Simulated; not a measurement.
# The cost of calculations on B2H4

B2H4 has 6 atoms, and is taken here with a charge of +1 and with spin multiplicity 2. A run at the CCSD(T)/def2-TZVPP level (118 basis functions) needed 8.0 s, on 2 threads of an Arm Neoverse V1.

Neighbour distances: B–B 1.63 Å, B–H 1.20 Å. Single points, run with an electronic-structure code. Settings: unrestricted. Each run used 2 threads of an Arm Neoverse V1.

| Method | Basis | Energy (hartree) | Correlation energy (hartree) | Wall time | Notes |
| --- | --- | --- | --- | --- | --- |
| PBE-D4 | def2-TZVPP (118 functions) | −51.53740 | – | 2.2 s |  |
| r²SCAN-D4 | def2-TZVPP (118 functions) | −51.59365 | – | 4.1 s |  |
| B3LYP-D4 | def2-TZVPP (118 functions) | −51.65156 | – | 1.8 s |  |
| PBE0-D4 | def2-TZVPP (118 functions) | −51.55171 | – | 1.6 s |  |
| ωB97M-V | def2-TZVPP (118 functions) | −51.58270 | – | 4.5 s |  |
| B2PLYP | def2-TZVPP (118 functions) | −51.57049 | – | 1.9 s | 2 frozen orbitals |
| MP2 | def2-QZVPP (234 functions) | −51.45038 | −0.18326 | 4.3 s | 2 frozen orbitals |
| CCSD(T) | def2-TZVPP (118 functions) | −51.47890 | −0.21475 | 8.0 s | 2 frozen orbitals |

No ratio to PBE-D4/def2-TZVPP is drawn for the higher levels, because of different settings or searches for a lower state.

The CCSD(T)/def2-TZVPP run was launched with `dft run in.yaml --threads 2 --pin off --events-out ev --progress --plain --max-ram 4352MiB`.

Each time is the wall time of a single run on a host shared with other jobs, which makes it rough. The times of the program are those of a development build of December 2026. Unless noted, its times include a search for a lower state from other starts. Results belong to these settings; their convergence is not shown here.
